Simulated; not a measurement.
# What BLYP and CCSD(T) cost for C2H7GeN

C2H7GeN (SMILES C[N](C)[GeH]) has 11 atoms, and is taken here as neutral and with spin multiplicity 1. A run at the CCSD(T)/def2-TZVPP level (239 basis functions) finished in 48 s, on 4 threads of an AMD EPYC 9R45 (Zen 5). Every run below took under a minute.

Neighbour distances: Ge–N 1.82 Å, C–N 1.44 to 1.45 Å, Ge–H 1.60 Å, C–H 1.09 to 1.10 Å. Single points, computed with an electronic-structure code. Each run used 4 threads of an AMD EPYC 9R45 (Zen 5).

| Method | Basis | Energy (hartree) | Correlation energy (hartree) | HOMO–LUMO gap (eV) | Dipole (D) | Wall time | Notes |
| --- | --- | --- | --- | --- | --- | --- | --- |
| BLYP-D4 | def2-TZVPP (239 functions) | −2212.22525 | – | 2.99 | – | 0.90 s |  |
| revPBE-D4 | def2-TZVPP (239 functions) | −2212.03749 | – | 3.03 | – | 0.90 s |  |
| B97M-V | def2-TZVPP (239 functions) | −2211.81285 | – | 3.39 | – | 3.0 s |  |
| r²SCAN-D4 | def2-TZVPP (239 functions) | −2212.11896 | – | 3.32 | 1.92 | 1.6 s | also forces |
| HF | def2-TZVPD (228 functions) | −2209.65119 | – | – | 1.30 | 1.4 s | also forces |
| HSE06-D4 | def2-TZVPP (239 functions) | −2211.78234 | – | 4.07 | – | 1.4 s |  |
| PBE0-D4 | def2-TZVPP (239 functions) | −2211.79028 | – | 4.84 | – | 1.2 s |  |
| r²SCAN0-D4 | def2-TZVPP (239 functions) | −2212.08392 | – | 5.04 | – | 1.9 s |  |
| PBE-QIDH | def2-TZVPP (239 functions) | −2211.43379 | – | – | – | 2.3 s | 12 frozen orbitals |
| MP2 | def2-QZVPP (470 functions) | −2210.80975 | −1.10878 | – | – | 9.5 s | 12 frozen orbitals |
| RPA@PBE | def2-TZVPP (239 functions) | −2210.91400 | −1.32147 | – | – | 2.1 s | 12 frozen orbitals |
| CCSD(T) | def2-TZVPP (239 functions) | −2210.52839 | −0.87612 | – | – | 48 s | 12 frozen orbitals |

At the same numerical settings on the same kind of machine, PBE-QIDH/def2-TZVPP took about 0.75 times as long as B97M-V/def2-TZVPP, RPA@PBE/def2-TZVPP about 0.71 times and CCSD(T)/def2-TZVPP about 16 times. A ratio under one can come from fewer iterations or a quieter host. No ratio to B97M-V/def2-TZVPP is drawn for MP2/def2-QZVPP, since the runs differ in settings.

The CCSD(T)/def2-TZVPP run was launched with `dft run in.yaml --threads 4 --pin off --events-out ev --progress --plain --max-ram 10444MiB`.

Times are wall-clock times, each measured once on a shared host, where other jobs can slow it. The program was a development build of December 2026, and later builds may differ in speed. Unless noted, its times include a search for a lower state from other starts. Results belong to these settings; their convergence is not shown here.
